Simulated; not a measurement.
# Timings for Ti24C3NH9O48: PBE, HSE06 and more

The system is a slab of composition Ti24C3NH9O48. A run at the HSE06-D3(BJ) level (85 atoms, 3×2×1 k mesh) needed 70 s, on one NVIDIA H100 GPU and 4 threads of an AMD EPYC 7R13 (Zen 3). Every run below took under five minutes.

Cell: 85 atoms, edges of 6.497, 8.877 and 27.775 Å, angles of 90°. Single points, run with an electronic-structure code. Settings: a 3×2×1 k mesh; no spin polarisation.

| Method | Basis | Gap (eV) | Largest force (eV/Å) | Wall time | Hardware | Notes |
| --- | --- | --- | --- | --- | --- | --- |
| PBE | PAW, 420 eV | 1.72 | 3.639 | 69 s | 8 threads, Arm Neoverse V1 | also forces |
| RPBE | PAW, 420 eV | 1.74 | 3.664 | 64 s | 8 threads, Arm Neoverse V1 | also forces |
| r²SCAN | PAW, 500 eV | 2.00 | 3.827 | 2.2 min | 8 threads, Arm Neoverse V1 | also forces |
| HSE06-D3(BJ) | PAW, 420 eV | 3.07 | – | 70 s | 1 × NVIDIA H100 + 4 threads, AMD EPYC 7R13 (Zen 3) |  |

No ratio to PBE is drawn for r²SCAN or HSE06-D3(BJ), since the runs differ in hardware or settings. The gap is 1.35 eV wider with HSE06-D3(BJ) than with PBE. The forces show that the atoms are well away from equilibrium.

The r²SCAN run was launched with `dft run input.yaml --threads 8 --pin off --max-ram 15360MiB --backend cpu --events-out ev --progress --plain --runs-dir out`.

Each time is the wall time of a single run on a host shared with other jobs, which makes it rough. Other jobs may have used the GPU too. The program was a development build of December 2026, and later builds may differ in speed. Gaps lie between the cell's highest filled and lowest empty level on the k mesh. The results hold for the settings shown, and need not be converged.
